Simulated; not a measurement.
# What PBE and CCSD(T) cost for Tl3H4

Tl3H4 has 7 atoms, and is taken here with a charge of −1 and with spin multiplicity 1. A run at the CCSD(T)/def2-SVPD level (128 basis functions) finished in 27 s, on 4 threads of an Arm Neoverse V1, building on an earlier run.

Neighbour distances: Tl–Tl 3.14 to 3.21 Å, Tl–H 1.86 to 2.16 Å. Single points, run with an electronic-structure code. Settings: no search from other starts; core potential; started from an earlier run. Hardware for each run: 4 threads of an Arm Neoverse V1.

| Method | Basis | Energy (hartree) | Correlation energy (hartree) | HOMO–LUMO gap (eV) | Wall time | Notes |
| --- | --- | --- | --- | --- | --- | --- |
| PBE-D4 | def2-TZVPD (204 functions) | −520.08002 | – | 2.19 | 3.6 s | also forces |
| revPBE-D4 | def2-TZVPD (204 functions) | −520.23575 | – | 2.18 | 3.2 s |  |
| r²SCAN-D4 | def2-TZVPD (204 functions) | −520.21143 | – | 2.49 | 6.0 s |  |
| LC-ωPBE | def2-TZVPD (204 functions) | −520.02553 | – | 6.35 | 3.8 s |  |
| PBE0-D4 | def2-TZVPD (204 functions) | −519.96358 | – | 3.34 | 4.3 s |  |
| CCSD(T) | def2-SVPD (128 functions) | −517.19182 | −0.39274 | – | 27 s | 12 frozen orbitals |

No ratio to PBE-D4/def2-TZVPD is drawn for the higher levels, since the runs differ in settings.

The CCSD(T)/def2-SVPD run was launched with `dft run in.yaml --threads 4 --pin off --events-out ev --progress --plain --max-ram 3916MiB`.

Times are wall-clock times, each measured once on a host shared with other jobs, which makes it rough. The times of the program are those of a development build of December 2026. The results hold for the settings shown, and need not be converged.
